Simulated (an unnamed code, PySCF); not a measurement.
# The cost of calculations on C3H8GeOS

C3H8GeOS (SMILES CC1([O][GeH3])CS1) has 14 atoms, and is taken here as neutral and with spin multiplicity 1. An NMR calculation at the PBE0/pcSseg-1 level (173 basis functions) finished in PySCF, on 1 thread of an Arm Neoverse N1.

Neighbour distances include: Ge–O 1.75 Å, C–S 1.80 to 1.82 Å, C–O 1.37 Å, C–C 1.48 to 1.51 Å. Single points, run with the unnamed code. Each run used 4 threads of an Arm Neoverse V1.
- r²SCAN-D4 (def2-SVP, 146 functions; no search from other starts): 2.6 s; energy −2668.85863 hartree
- HF (STO-3G, 55 functions): 0.26 s; energy −2635.64736 hartree

No cost ratio is given, since the runs differ in settings.

Another geometry was used too. Neighbour distances include: Ge–O 1.78 Å, C–S 1.80 to 1.83 Å, C–O 1.36 Å, C–C 1.48 to 1.51 Å. NMR calculation with field gradients, run with PySCF 2.14.0 (with in-house routines). Settings: pcSseg-1 (173 functions); density fitting; PBE0. Result: mean C shielding 137.8 ppm, mean H shielding 28.63 ppm, HOMO–LUMO gap 6.92 eV.

The r²SCAN-D4/def2-SVP run was launched with `dft run input.yaml --threads 4 --pin off --max-ram 7830MiB --events-out events.jsonl --progress --plain --runs-dir runs`.

Each time is the wall time of a single run on a host shared with other jobs, which makes it rough. The times of the unnamed code are those of a development build of December 2026. Unless noted, its times include a search for a lower state from other starts. Results belong to these settings; their convergence is not shown here.
